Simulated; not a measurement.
# The cost of calculations on C5H8B2O

C5H8B2O (SMILES BC1=CC=C(OC)B1) has 16 atoms, and is taken here as neutral and with spin multiplicity 1. A run at the r²SCAN-D4/def2-SVP level (152 basis functions) took 7.5 s, on 2 threads of an Intel Xeon at 2.5 GHz (Skylake/Cascade Lake). Every run below took under ten seconds.

Neighbour distances include: C–O 1.35 to 1.41 Å, C–C 1.35 to 1.45 Å, B–C 1.53 to 1.61 Å, C–H 1.08 to 1.09 Å. Single points, computed with an electronic-structure code. Hardware for each run: 2 threads of an Intel Xeon at 2.5 GHz (Skylake/Cascade Lake).

| Method | Basis | Energy (hartree) | HOMO–LUMO gap (eV) | Wall time | Notes |
| --- | --- | --- | --- | --- | --- |
| r²SCAN-D4 | def2-SVP (152 functions) | −319.74730 | 1.42 | 7.5 s | no search from other starts |
| HF | STO-3G (48 functions) | −314.19371 | – | 1.9 s |  |

No ratio is drawn from the two times, since the runs differ in settings.

The r²SCAN-D4/def2-SVP run was launched with `dft run input.yaml --threads 2 --pin off --max-ram 5220MiB --events-out events.jsonl --progress --plain --runs-dir runs`.

Times are wall-clock times, each measured once on a host shared with other jobs, which makes it rough. The program was a development build of December 2026, and later builds may differ in speed. Unless noted, its times include a search for a lower state from other starts. The results hold for the settings shown, and need not be converged.
